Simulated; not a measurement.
# CH3OS at 6 levels of theory: results, times and hardware

CH3OS (SMILES [CH2]SO) has 6 atoms, and is taken here as neutral and with spin multiplicity 2. A run at the CCSD(T)/def2-TZVPP level (146 basis functions) finished in 62 s, on 2 threads of an Arm Neoverse V1. Every run below took under five minutes.

Neighbour distances: S–O 1.66 Å, C–S 1.67 Å, O–H 0.97 Å, C–H 1.08 Å. Single points, run with an electronic-structure code. Settings: def2-TZVPP (146 functions); unrestricted. Each run used 2 threads of an Arm Neoverse V1.
- PBE-D4: 2.0 s; energy −513.01736 hartree
- r²SCAN-D4: 4.4 s; energy −513.22757 hartree
- B3LYP-D4: 2.6 s; energy −513.33881 hartree
- PBE0-D4: 2.9 s; energy −513.04831 hartree
- ωB97M-V: 9.5 s; energy −513.24466 hartree
- CCSD(T) (7 frozen orbitals): 62 s; energy −512.61930 hartree, correlation energy −0.62145 hartree

No ratio to PBE-D4 is drawn for the higher levels, because of different settings or searches for a lower state.

The CCSD(T) run was launched with `dft run in.yaml --threads 2 --pin off --events-out ev --progress --plain --max-ram 4352MiB`.

Times are wall-clock times, each measured once on a shared host, where other jobs can slow it. The program was a development build of December 2026, and later builds may differ in speed. Unless noted, its times include a search for a lower state from other starts. Results belong to these settings; their convergence is not shown here.
